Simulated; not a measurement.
# The cost of calculations on C3H7BFGa

C3H7BFGa has 13 atoms, and is taken here with a charge of +1 and with spin multiplicity 2. A run at the CCSD(T)/def2-TZVPP level (301 basis functions) needed 46 s, on one NVIDIA H100 GPU and 2 threads of an AMD EPYC 7R13 (Zen 3). Every run below took under a minute.

Neighbour distances include: Ga–F 1.78 Å, Ga–B 2.10 Å, C–C 1.34 Å, B–C 1.54 to 1.56 Å. Single points, computed with an electronic-structure code. Settings: unrestricted.

| Method | Basis | Energy (hartree) | Correlation energy (hartree) | Wall time | Hardware | Notes |
| --- | --- | --- | --- | --- | --- | --- |
| PBE-D4 | def2-TZVPP (301 functions) | −2167.27209 | – | 8.1 s | 1 × NVIDIA H100 + 2 threads, AMD EPYC 7R13 (Zen 3) |  |
| r²SCAN-D4 | def2-TZVPP (301 functions) | −2167.71460 | – | 7.0 s | 1 × NVIDIA H100 + 2 threads, AMD EPYC 7R13 (Zen 3) |  |
| B3LYP-D4 | def2-TZVPP (301 functions) | −2167.92901 | – | 4.8 s | 1 × NVIDIA H100 + 2 threads, AMD EPYC 7R13 (Zen 3) |  |
| PBE0-D4 | def2-TZVPP (301 functions) | −2167.32231 | – | 8.6 s | 1 × NVIDIA H100 + 2 threads, AMD EPYC 7R13 (Zen 3) |  |
| ωB97M-V | def2-TZVPP (301 functions) | −2167.63366 | – | 9.5 s | 1 × NVIDIA H100 + 2 threads, AMD EPYC 7R13 (Zen 3) |  |
| B2PLYP | def2-TZVPP (301 functions) | −2167.29102 | – | 9.0 s | 1 × NVIDIA H100 + 2 threads, AMD EPYC 7R13 (Zen 3) | 14 frozen orbitals |
| MP2 | def2-QZVPP (584 functions) | −2166.23736 | −1.34270 | 17 s | 1 × NVIDIA H100 + 2 threads, AMD EPYC 7R13 (Zen 3) | 14 frozen orbitals |
| RPA@r²SCAN | def2-SVPD (197 functions) | −2165.47257 | −1.21336 | 25 s | 2 threads, AMD EPYC 7R13 (Zen 3) | 19 frozen orbitals |
| CCSD(T) | def2-TZVPP (301 functions) | −2165.96843 | −1.12564 | 46 s | 1 × NVIDIA H100 + 2 threads, AMD EPYC 7R13 (Zen 3) | 14 frozen orbitals |

No ratio to PBE-D4/def2-TZVPP is drawn for the higher levels, because of different hardware or settings or searches for a lower state.

The CCSD(T)/def2-TZVPP run was launched with `dft run in.yaml --threads 2 --pin off --events-out ev --progress --plain --max-ram 32768MiB --backend cuda --devices 0, --max-vram 18GiB`.

Times are wall-clock times, each measured once on a host shared with other jobs, which makes it rough. Other jobs may have used the GPU too. The program was a development build of December 2026, and later builds may differ in speed. Unless noted, its times include a search for a lower state from other starts. Results belong to these settings; their convergence is not shown here.
